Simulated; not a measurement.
# BGeH2O: results and run times by method

BGeH2O (SMILES [BH]1[OH+][Ge]1) has 5 atoms, and is taken here with a charge of +1 and with spin multiplicity 1. A run at the CCSD(T)/def2-TZVPP level (138 basis functions) needed 6.3 s, on 2 threads of an Intel Xeon 6975P-C (Granite Rapids). Every run below took under ten seconds.

Neighbour distances include: Ge–O 2.03 Å, B–Ge 2.08 Å, B–O 1.36 Å, O–H 0.97 Å. Single points, computed with an electronic-structure code. Hardware for each run: 2 threads of an Intel Xeon 6975P-C (Granite Rapids).
- r²SCAN-D4 (def2-SVP, 70 functions; no search from other starts): 0.44 s; energy −2177.57426 hartree, HOMO–LUMO gap 2.18 eV
- HF (STO-3G, 30 functions): 0.08 s; energy −2150.92841 hartree

No cost ratio is given, since the runs differ in settings.

Another geometry was used too. Neighbour distances include: Ge–O 2.12 Å, B–Ge 2.10 Å, B–O 1.37 Å, O–H 0.97 Å. Single point, run with an electronic-structure code. Settings: def2-TZVPP (138 functions). CCSD(T) (11 frozen orbitals) took 6.3 s on 2 threads of an Intel Xeon 6975P-C (Granite Rapids). Result: energy −2176.42577 hartree, correlation energy −0.56965 hartree.

The CCSD(T)/def2-TZVPP run was launched with `dft run input.yaml --threads 2 --pin off --max-ram 4350MiB --events-out events.jsonl --progress --plain --runs-dir runs`.

Times are wall-clock times, each measured once on a shared host, where other jobs can slow it. The times of the program are those of a development build of December 2026. Unless noted, its times include a search for a lower state from other starts. Results belong to these settings; their convergence is not shown here.
